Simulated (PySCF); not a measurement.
# B2H5O at 2 levels of theory: results, times and hardware

B2H5O (SMILES BO[BH3-]) has 8 atoms, and is taken here with a charge of −1 and with spin multiplicity 1. An NMR calculation at the PBE0/pcSseg-1 level (76 basis functions) finished in 1.9 s in PySCF, on 1 thread of an Arm Neoverse V2. Every run below took under ten seconds.

Neighbour distances: B–O 1.31 to 1.52 Å, B–H 1.23 to 1.25 Å. NMR calculation, run with PySCF 2.14.0 (with in-house routines). Settings: pcSseg-1 (76 functions); density fitting. PBE0 took 1.9 s on 1 thread of an Arm Neoverse V2. Result: mean H shielding 27.40 ppm, HOMO–LUMO gap 6.84 eV.

The geometry is the same as above. Single point, run with PySCF 2.14.0 (with in-house routines). Settings: ma-def2-TZVP (135 functions); density fitting; continuum solvent, dichloromethane. ωB97X-D3(BJ) took 2.5 s on 1 thread of an Arm Neoverse V2. Result: energy −128.20961 hartree, HOMO–LUMO gap 10.43 eV.

Times are wall-clock times, each measured once on a host shared with other jobs, which makes it rough. Results belong to these settings; their convergence is not shown here.
